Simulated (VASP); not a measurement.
# Timings for MoF6: PBE, r²SCAN and more

The system is a crystal of composition MoF6. A run at the r²SCAN level (7 atoms, 5×5×5 k mesh) needed 7.5 min in VASP, with 1 MPI rank on an Intel Xeon.

Starting cell: 7 atoms, space group Fm-3m, edges of 6.009 Å, angles of 60°, 21.92 Å³ per atom. Relaxations of cell and atoms, run with VASP 6.6.1. Further output: populations. Settings: plane waves to 600 eV with PAW (F, Mo_sv); spin-polarised. Each run used 1 MPI rank on an Intel Xeon.
- PBE (5×5×5 mesh): 8.5 min; relaxed volume 18.23 Å³/atom, gap 3.99 eV
- PBEsol (4×4×4 mesh): 5.5 min; relaxed volume 17.92 Å³/atom, gap 4.13 eV

No cost ratio is given, since the runs differ in settings.

Another cell: 7 atoms, space group Fm-3m, edges of 5.700 Å, angles of 60°, 18.71 Å³ per atom. Single point with forces, stress, populations and fields on a grid, run with VASP 6.6.1. Settings: plane waves to 660 eV with PAW (F, Mo_sv); a 5×5×5 k mesh; spin-polarised. r²SCAN took 7.5 min with 1 MPI rank on an Intel Xeon. Result: gap 4.61 eV, pressure 0.7 GPa, largest force 0.255 eV/Å.

The time of r²SCAN includes a first step with PBE, which took 2.1 min.

Each step of the r²SCAN run was launched with `mpirun -np 1 vasp_std > vasp.out`.

Times are wall-clock times, each measured once on a shared host, where other jobs can slow it. Gaps are read on the k mesh, which can miss the band edges. Results belong to these settings; their convergence is not shown here.
